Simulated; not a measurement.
# Timings for Ca2Si3N3: PBE and r²SCAN

The system is a crystal of composition Ca2Si3N3. A run at the r²SCAN level (8 atoms, 8×8×8 k mesh) finished in 1.7 min, on 1 thread of an Arm Neoverse V1. Every run below took under ten minutes.

Cell: 8 atoms, space group Fmm2, edges of 6.488, 6.368 and 4.987 Å, angles of 68.5°, 65.9° and 45.6°, 16.68 Å³ per atom. Single points with forces and stress, run with an electronic-structure code. Settings: an 8×8×8 k mesh; no spin polarisation. Each one ran with 1 thread of an Arm Neoverse V1.
- PBE (plane waves to 420 eV with PAW; also bands on a path, DOS, Bader charges, populations and fields on a grid): 5.3 min; no gap, pressure 0.0 GPa, largest force 0.007 eV/Å
- r²SCAN (plane waves to 500 eV with PAW): 1.7 min; no gap, pressure −2.0 GPa, largest force 0.433 eV/Å

No cost ratio is given, since the runs differ in settings.

The r²SCAN run was launched with `dft run input.yaml --threads 1 --pin off --max-ram 2560MiB --backend cpu --events-out ev --progress --plain --runs-dir out`.

Each time is the wall time of a single run on a host shared with other jobs, which makes it rough. The times of the program are those of a development build of December 2026. Results belong to these settings; their convergence is not shown here.
